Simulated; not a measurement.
# C4H16F2MnN4 at 5 levels of theory: results, times and hardware

C4H16F2MnN4 has 27 atoms, and is taken here with a charge of −1 and with spin multiplicity 5, which need not be its ground state. A run at the PBE-QIDH/def2-TZVP level (451 basis functions) finished in 47 s, on one NVIDIA H100 GPU and 2 threads of an AMD EPYC 7R13 (Zen 3), building on an earlier run. Every run below took under a minute.

Neighbour distances include: Mn–F 1.98 Å, Mn–N 2.30 to 2.38 Å, C–N 1.46 Å, C–C 1.52 Å. Single points, run with an electronic-structure code. Settings: def2-TZVP (451 functions); unrestricted; no search from other starts; density fitting. Each run used one NVIDIA H100 GPU and 2 threads of an AMD EPYC 7R13 (Zen 3).

| Method | Energy (hartree) | Wall time | Notes |
| --- | --- | --- | --- |
| PBE-D4 | −1731.21557 | 21 s | started from an earlier run |
| revPBE-D4 | −1731.88015 | 47 s | started from an earlier run |
| r²SCAN-D4 | −1731.79507 | 25 s | started from an earlier run |
| PBE0-D4 | −1731.27289 | 25 s |  |
| PBE-QIDH | −1731.00873 | 47 s | 15 frozen orbitals; started from an earlier run |

No ratio to PBE-D4 is drawn for r²SCAN-D4, PBE0-D4 or PBE-QIDH, because of different settings or a start from an earlier run. The highest filled level lies above zero in at least one run, where the extra charge is then held only by the finite basis. ⟨S²⟩ of the unrestricted determinant reaches 7.00, against 6.00 for a pure spin state. A busy host probably lengthened these runs.

The PBE-QIDH run was launched with `dft run in.yaml --threads 2 --pin off --events-out ev --progress --plain --max-ram 32768MiB --backend cuda --devices 0, --max-vram 18GiB`.

Each time is the wall time of a single run on a shared host, where other jobs can slow it. Other jobs may have used the GPU too. The times of the program are those of a development build of December 2026. Results belong to these settings; their convergence is not shown here.
